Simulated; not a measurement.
# What RPBE and ωB97 cost for SiPNH6Se

SiPNH6Se (SMILES N[SiH](P)[SeH]) has 10 atoms, and is taken here as neutral and with spin multiplicity 3, which need not be its ground state. A run at the ωB97/pcseg-2 level (225 basis functions) finished in 31 s, on 4 threads of an Arm Neoverse V2. Every run below took under a minute.

Neighbour distances include: Si–Se 2.30 Å, Si–P 2.25 Å, Si–N 1.71 Å, Se–H 1.47 Å. Single points, run with an electronic-structure code. Settings: unrestricted. Hardware for each run: 4 threads of an Arm Neoverse V2.

| Method | Basis | Energy (hartree) | Dipole (D) | Wall time | Notes |
| --- | --- | --- | --- | --- | --- |
| RPBE-D3(BJ) | x2c-TZVPPall (247 functions) | −3120.41867 | 2.57 | 13 s | density fitting; also forces |
| ωB97 | pcseg-2 (225 functions) | −3090.85689 | – | 31 s |  |

No ratio is drawn from the two times, since the runs differ in settings.

The ωB97/pcseg-2 run was launched with `dft run in.yaml --threads 4 --pin off --events-out ev --progress --plain --max-ram 10444MiB`.

Times are wall-clock times, each measured once on a shared host, where other jobs can slow it. The times of the program are those of a development build of December 2026. Unless noted, its times include a search for a lower state from other starts. Results belong to these settings; their convergence is not shown here.
